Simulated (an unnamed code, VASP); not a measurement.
How long does r²SCAN take for CaPt?

The system is a crystal of composition CaPt. A relaxation of cell and atoms at the r²SCAN level (2 atoms, 12×12×12 k mesh) needed 47 s in the unnamed code, on 1 thread of an Arm Neoverse V1.

Starting cell: 2 atoms, space group Pm-3m, edges of 3.405 Å, angles of 90°, 19.74 Å³ per atom. Relaxation of cell and atoms, computed with the unnamed code. Settings: plane waves to 500 eV with PAW; a 12×12×12 k mesh; no spin polarisation. r²SCAN took 47 s on 1 thread of an Arm Neoverse V1. Result: relaxed volume 20.82 Å³/atom, no gap.

Starting cell: 2 atoms, space group Pm-3m, edges of 3.425 Å, angles of 90°, 20.09 Å³ per atom. Relaxation of cell and atoms, computed with VASP 6.6.1. Settings: plane waves to 500 eV with PAW (Ca_sv, Pt); a 12×12×12 k mesh; no spin polarisation; PBE. Result: relaxed volume 21.40 Å³/atom, no gap.

The r²SCAN run was launched with:
    dft run input.yaml --threads 1 --pin off --max-ram 2560MiB --backend cpu --events-out ev --progress --plain --runs-dir out

Each time is the wall time of a single run on a host shared with other jobs, which makes it rough. The unnamed code was a development build of December 2026, and later builds may differ in speed. Results belong to these settings; their convergence is not shown here.
